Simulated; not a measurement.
# How long does HSE06 take for Hf30NbO64?

The system is a supercell of composition Hf30NbO64 with a charge of −3 per cell. A run at the HSE06 level (95 atoms, 1×1×1 k mesh) took 42 s, on one NVIDIA H100 GPU and 4 threads of an AMD EPYC 7R13 (Zen 3), building on an earlier run. Every run below took under a minute.

Cell: 95 atoms, edges of 10.323, 10.425 and 10.705 Å, angles of 90°, 99.7° and 90°, 11.96 Å³ per atom. Single points with forces, computed with an electronic-structure code. Settings: a 1×1×1 k mesh; no spin polarisation. Each run used one NVIDIA H100 GPU and 4 threads of an AMD EPYC 7R13 (Zen 3).
- PBE (plane waves to 420 eV with PAW (an earlier set); started from an earlier run): 3.5 s; gap 3.28 eV, largest force 0.007 eV/Å
- r²SCAN (plane waves to 500 eV with PAW (an earlier set)): 4.2 s; gap 3.64 eV, largest force 0.334 eV/Å
- HSE06 (plane waves to 420 eV with PAW (an earlier set); started from an earlier run; also populations and analysis of states): 42 s; gap 4.74 eV, largest force 0.919 eV/Å

No ratio to PBE is drawn for r²SCAN or HSE06, since the runs differ in settings. From PBE to HSE06 the gap goes from 3.28 to 4.74 eV.

Each time is the wall time of a single run on a shared host, where other jobs can slow it. Other jobs may have used the GPU too. The program was a development build of December 2026, and later builds may differ in speed. Gaps lie between the cell's highest filled and lowest empty level on the k mesh. Results belong to these settings; their convergence is not shown here.
